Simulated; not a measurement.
C3H6AgB: results and run times by method

C3H6AgB has 11 atoms, and is taken here as neutral and with spin multiplicity 1. A run at the r²SCAN-D4/def2-SVP level (117 basis functions) finished in 3.3 s, on 2 threads of an Arm Neoverse V1. Every run below took under ten seconds.

Neighbour distances include: Ag–C 2.30 to 2.40 Å, Ag–B 2.66 Å, C–C 1.34 to 1.46 Å, B–C 1.40 Å. Single points, run with an electronic-structure code. Each one ran with 2 threads of an Arm Neoverse V1.

Method     Basis                     Energy (hartree)  Wall time  Notes
r²SCAN-D4  def2-SVP (117 functions)  −289.48161        3.3 s      no search from other starts; core potential
HF         STO-3G (53 functions)     −5286.46395       0.70 s

No ratio is drawn from the two times, since the runs differ in settings.

The r²SCAN-D4/def2-SVP run was launched with:
    dft run input.yaml --threads 2 --pin off --max-ram 4350MiB --events-out events.jsonl --progress --plain --runs-dir runs

Times are wall-clock times, each measured once on a host shared with other jobs, which makes it rough. The program was a development build of December 2026, and later builds may differ in speed. Unless noted, its times include a search for a lower state from other starts. The results hold for the settings shown, and need not be converged.
